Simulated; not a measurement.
# The cost of calculations on In4AsN3

The system is a crystal of composition In4AsN3. A run at the HSE06 level (8 atoms, 4×4×2 k mesh) took 2.3 min, on 4 threads of an Arm Neoverse V2.

Cell: 8 atoms, space group Pm, edges of 6.073, 3.694 and 6.515 Å, angles of 90°, 89.3° and 90°, 18.27 Å³ per atom. Single points with forces, stress and bands on a path, run with an electronic-structure code. Settings: no spin polarisation. Hardware for each run: 4 threads of an Arm Neoverse V2.

| Method | Basis | k mesh | Gap (eV) | Pressure (GPa) | Largest force (eV/Å) | Wall time | Notes |
| --- | --- | --- | --- | --- | --- | --- | --- |
| PBE | PAW, 420 eV | 4×8×4 | none | 3.3 | 0.136 | 21 s | also fields on a grid |
| r²SCAN | PAW, 500 eV | 4×8×4 | none | 0.0 | 0.021 | 28 s | also fields on a grid |
| HSE06 | PAW, 420 eV | 4×4×2 | none | −0.8 | 0.063 | 2.3 min |  |

No ratio to PBE is drawn for r²SCAN or HSE06, since the runs differ in settings.

Starting cell: 8 atoms, space group Pm, edges of 6.160, 3.706 and 6.613 Å, angles of 90°, 89.3° and 90°, 18.87 Å³ per atom. Relaxation of cell and atoms, run with an electronic-structure code. Further output: fields on a grid. Settings: plane waves to 500 eV with PAW; a 4×6×4 k mesh; no spin polarisation. r²SCAN took 98 s on 4 threads of an Arm Neoverse V2. Result: relaxed volume 18.27 Å³/atom, no gap.

The HSE06 run was launched with `dft run input.yaml --threads 4 --pin off --max-ram 6451MiB --backend cpu --events-out ev --progress --plain --runs-dir out`.

Each time is the wall time of a single run on a shared host, where other jobs can slow it. The program was a development build of December 2026, and later builds may differ in speed. The 4×4×2 mesh is coarse, and a denser one would cost more. The results hold for the settings shown, and need not be converged.
